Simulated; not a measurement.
# AlBSiH5F: results and run times by method

AlBSiH5F has 9 atoms, and is taken here as neutral and with spin multiplicity 1. A run at the r²SCAN-D4/def2-SVP level (89 basis functions) needed 1.2 s, on 1 thread of an Intel Xeon 6975P-C (Granite Rapids).

Neighbour distances include: Al–Si 2.42 Å, Al–F 1.65 Å, B–Si 2.01 Å, Si–H 1.49 Å. Single points, run with an electronic-structure code. Hardware for each run: 1 thread of an Intel Xeon 6975P-C (Granite Rapids).
- r²SCAN-D4 (def2-SVP, 89 functions; no search from other starts): 1.2 s; energy −659.22363 hartree, HOMO–LUMO gap 1.74 eV
- HF (STO-3G, 33 functions): 0.14 s; energy −649.88077 hartree

No cost ratio is given, since the runs differ in settings.

The r²SCAN-D4/def2-SVP run was launched with `dft run input.yaml --threads 1 --pin off --max-ram 2610MiB --events-out events.jsonl --progress --plain --runs-dir runs`.

Times are wall-clock times, each measured once on a host shared with other jobs, which makes it rough. The times of the program are those of a development build of December 2026. Unless noted, its times include a search for a lower state from other starts. Results belong to these settings; their convergence is not shown here.
